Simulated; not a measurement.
# The cost of calculations on Si3H3OCl

Si3H3OCl (SMILES O=[Si]=[Si]([SiH3])Cl) has 8 atoms, and is taken here as neutral and with spin multiplicity 1. A run at the r²SCAN-D4/def2-SVP level (101 basis functions) finished in 1.1 s, on 2 threads of an Intel Xeon 6975P-C (Granite Rapids). Every run below took under ten seconds.

Neighbour distances: Si–Cl 2.14 Å, Si–Si 2.26 to 2.34 Å, Si–O 1.51 Å, Si–H 1.47 Å. Single points, run with an electronic-structure code. Hardware for each run: 2 threads of an Intel Xeon 6975P-C (Granite Rapids).
- r²SCAN-D4 (def2-SVP, 101 functions; no search from other starts): 1.1 s; energy −1405.08087 hartree, HOMO–LUMO gap 2.15 eV
- HF (STO-3G, 44 functions): 0.18 s; energy −1386.94030 hartree

No cost ratio is given, since the runs differ in settings.

The r²SCAN-D4/def2-SVP run was launched with `dft run input.yaml --threads 2 --pin off --max-ram 4350MiB --events-out events.jsonl --progress --plain --runs-dir runs`.

Each time is the wall time of a single run on a shared host, where other jobs can slow it. The times of the program are those of a development build of December 2026. Unless noted, its times include a search for a lower state from other starts. Results belong to these settings; their convergence is not shown here.
